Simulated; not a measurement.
Timings for SiH3S2O: PBE, CCSD(T) and more

SiH3S2O has 7 atoms, and is taken here with a charge of +1 and with spin multiplicity 1. A run at the CCSD(T)/def2-TZVPP level (199 basis functions) needed 81 s, on 2 threads of an Arm Neoverse V1. Every run below took under five minutes.

Neighbour distances include: Si–S 2.03 Å, S–O 1.70 Å, Si–O 1.59 Å, S–H 1.35 to 1.36 Å. Single points, run with an electronic-structure code. Settings: def2-TZVPP (199 functions). Each run used 2 threads of an Arm Neoverse V1.

Method     Energy (hartree)  Correlation energy (hartree)  HOMO–LUMO gap (eV)  Wall time  Notes
PBE-D4     −1162.15256       –                             –                   2.8 s
r²SCAN-D4  −1162.59592       –                             –                   7.0 s
B3LYP-D4   −1162.77849       –                             –                   4.1 s
PBE0-D4    −1162.23628       –                             4.75                4.7 s
ωB97M-V    −1162.62932       –                             –                   14 s
CCSD(T)    −1161.19294       −0.75748                      –                   81 s       16 frozen orbitals

At the same numerical settings on the same kind of machine, r²SCAN-D4 took about 2.5 times as long as PBE-D4, ωB97M-V about 4.8 times and CCSD(T) about 29 times.

The CCSD(T) run was launched with:
    dft run in.yaml --threads 2 --pin off --events-out ev --progress --plain --max-ram 4352MiB

Times are wall-clock times, each measured once on a host shared with other jobs, which makes it rough. The program was a development build of December 2026, and later builds may differ in speed. Unless noted, its times include a search for a lower state from other starts. The results hold for the settings shown, and need not be converged.
